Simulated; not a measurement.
What PBE and RPA@PBE cost for Pt2Sn3

Pt2Sn3 has 5 atoms, and is taken here with a charge of +1 and with spin multiplicity 2. A run at the RPA@PBE/def2-TZVP level (230 basis functions) needed 32 s, on 4 threads of an Arm Neoverse V1, building on an earlier run.

Neighbour distances: Pt–Pt 2.75 Å, Pt–Sn 2.62 to 2.79 Å, Sn–Sn 3.21 Å. Single points, computed with an electronic-structure code. Settings: def2-TZVP (230 functions); unrestricted; no search from other starts; core potential; started from an earlier run. Each one ran with 4 threads of an Arm Neoverse V1.

Method      Energy (hartree)  Correlation energy (hartree)  Wall time  Notes
PBE-D4      −881.69061        –                             13 s       also forces
r²SCAN-D4   −881.91843        –                             23 s
PBE0-D4     −881.56569        –                             28 s
r²SCAN0-D4  −881.67821        –                             43 s
r²SCANh-D4  −881.82117        –                             38 s
MP2         −878.68891        −1.88902                      30 s       12 frozen orbitals
RPA@PBE     −879.09399        −2.41445                      32 s       12 frozen orbitals

No ratio to PBE-D4 is drawn for the higher levels, since the runs differ in settings. ⟨S²⟩ of the unrestricted determinant reaches 1.92, against 0.75 for a pure spin state.

The RPA@PBE run was launched with:
    dft run in.yaml --threads 4 --pin off --events-out ev --progress --plain --max-ram 4787MiB

Each time is the wall time of a single run on a host shared with other jobs, which makes it rough. The times of the program are those of a development build of December 2026. Results belong to these settings; their convergence is not shown here.
